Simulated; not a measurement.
# Pt4Au: results and run times by method

Pt4Au has 5 atoms, and is taken here with a charge of +1 and with spin multiplicity 1. A run at the CCSD(T)/def2-SVP level (160 basis functions) finished in 12 min, on 4 threads of an Intel Xeon at 2.5 GHz, building on an earlier run.

Neighbour distances: Pt–Au 2.49 Å, Pt–Pt 2.45 to 2.63 Å. Single points, run with an electronic-structure code. Settings: no search from other starts; core potential; started from an earlier run. Hardware for each run: 4 threads of an Intel Xeon at 2.5 GHz.

| Method | Basis | Energy (hartree) | Correlation energy (hartree) | HOMO–LUMO gap (eV) | Wall time | Notes |
| --- | --- | --- | --- | --- | --- | --- |
| PBE-D4 | def2-TZVP (200 functions) | −613.14361 | – | – | 12 s | also forces |
| r²SCAN-D4 | def2-TZVP (200 functions) | −613.15614 | – | 0.11 | 17 s |  |
| HF | def2-TZVP (200 functions) | −608.16192 | – | 7.36 | 25 s |  |
| BHLYP-D4 | def2-TZVP (200 functions) | −612.11540 | – | 3.52 | 44 s |  |
| PBE0-D4 | def2-TZVP (200 functions) | −612.82870 | – | 1.64 | 23 s |  |
| B2PLYP | def2-TZVP (200 functions) | −611.92840 | – | – | 24 s | no frozen orbitals |
| MP2 | def2-TZVP (200 functions) | −610.45625 | −2.29433 | – | 72 s | no frozen orbitals |
| CCSD(T) | def2-SVP (160 functions) | −609.90100 | −1.78731 | – | 12 min | no frozen orbitals |

No ratio to PBE-D4/def2-TZVP is drawn for the higher levels, since the runs differ in settings.

The CCSD(T)/def2-SVP run was launched with `dft run in.yaml --threads 4 --pin off --events-out ev --progress --plain --max-ram 4787MiB`.

Times are wall-clock times, each measured once on a host shared with other jobs, which makes it rough. The times of the program are those of a development build of December 2026. Results belong to these settings; their convergence is not shown here.
